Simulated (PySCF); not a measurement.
# C6H7NOS at 2 levels of theory: results, times and hardware

C6H7NOS (SMILES N#CC1CCC=CS1=O) has 16 atoms, and is taken here as neutral and with spin multiplicity 1. An NMR calculation at the PBE0/pcSseg-1 level (195 basis functions) finished in 29 s in PySCF, on 1 thread of an Arm Neoverse V2. Every run below took under a minute.

Neighbour distances include: S–O 1.46 Å, C–S 1.81 to 1.89 Å, C–N 1.14 Å, C–C 1.32 to 1.53 Å. NMR calculations, run with PySCF 2.14.0 (with in-house routines). Settings: pcSseg-1 (195 functions); density fitting. Each run used 1 thread of an Arm Neoverse V2.
- revPBE: 42 s; mean C shielding 98.4 ppm, mean H shielding 28.14 ppm, HOMO–LUMO gap 3.79 eV
- PBE0: 29 s; mean C shielding 101.4 ppm, mean H shielding 28.11 ppm, HOMO–LUMO gap 6.01 eV

With matching settings and hardware, PBE0 took about 0.70 times as long as revPBE. A ratio under one can come from fewer iterations or a quieter host.

Each time is the wall time of a single run on a shared host, where other jobs can slow it. The results hold for the settings shown, and need not be converged.
